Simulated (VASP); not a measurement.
# AcTe at 3 levels of theory: results, times and hardware

The system is a crystal of composition AcTe. A run at the r²SCAN level (2 atoms, 10×10×10 k mesh) needed 5.3 min in VASP, with 1 MPI rank on an Intel Xeon. Every run below took under ten minutes.

Cell: 2 atoms, space group Pm-3m, edges of 4.068 Å, angles of 90°, 33.65 Å³ per atom. Single points, run with VASP 6.6.1. Settings: a 10×10×10 k mesh; no spin polarisation.

| Method | Basis | Gap (eV) | Pressure (GPa) | Wall time | Hardware |
| --- | --- | --- | --- | --- | --- |
| LDA | PAW (Ac, Te), 500 eV | none | −3.8 | 46 s | 1 MPI rank, AMD EPYC (Zen 3) |
| PBE | PAW (Ac, Te), 500 eV | none | 0.0 | 62 s | 1 MPI rank, AMD EPYC (Zen 3) |
| r²SCAN | PAW (Ac, Te), 800 eV | none | 0.3 | 5.3 min | 1 MPI rank, Intel Xeon |

No ratio to PBE is drawn for r²SCAN, since the runs differ in hardware and settings. The time of r²SCAN includes a first step with PBE, which took 56 s.

Each step of the r²SCAN run was launched with `mpirun -np 1 vasp_std > vasp.out`.

Each time is the wall time of a single run on a shared host, where other jobs can slow it. The results hold for the settings shown, and need not be converged.
